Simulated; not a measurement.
NbRh2Zn: results and run times by method

The system is a crystal of composition NbRh2Zn. A relaxation of cell and atoms at the r²SCAN level (4 atoms, 14×14×14 k mesh) finished in 2.5 min, on 1 thread of an Arm Neoverse V1. Every run below took under five minutes.

Starting cell: 4 atoms, space group Fm-3m, edges of 4.374 Å, angles of 60°, 14.79 Å³ per atom. Relaxations of cell and atoms, computed with an electronic-structure code. Settings: a 14×14×14 k mesh; no spin polarisation.

Method  Basis        Relaxed volume (Å³/atom)  Gap (eV)  Wall time  Hardware
PBE     PAW, 420 eV  14.97                     none      36 s       1 thread, Arm Neoverse V2
r²SCAN  PAW, 500 eV  14.64                     none      2.5 min    1 thread, Arm Neoverse V1

No cost ratio is given, since the runs differ in hardware and settings.

The r²SCAN run was launched with:
    dft run input.yaml --threads 1 --pin off --max-ram 2560MiB --backend cpu --events-out ev --progress --plain --runs-dir out

Each time is the wall time of a single run on a shared host, where other jobs can slow it. The times of the program are those of a development build of December 2026. The results hold for the settings shown, and need not be converged.
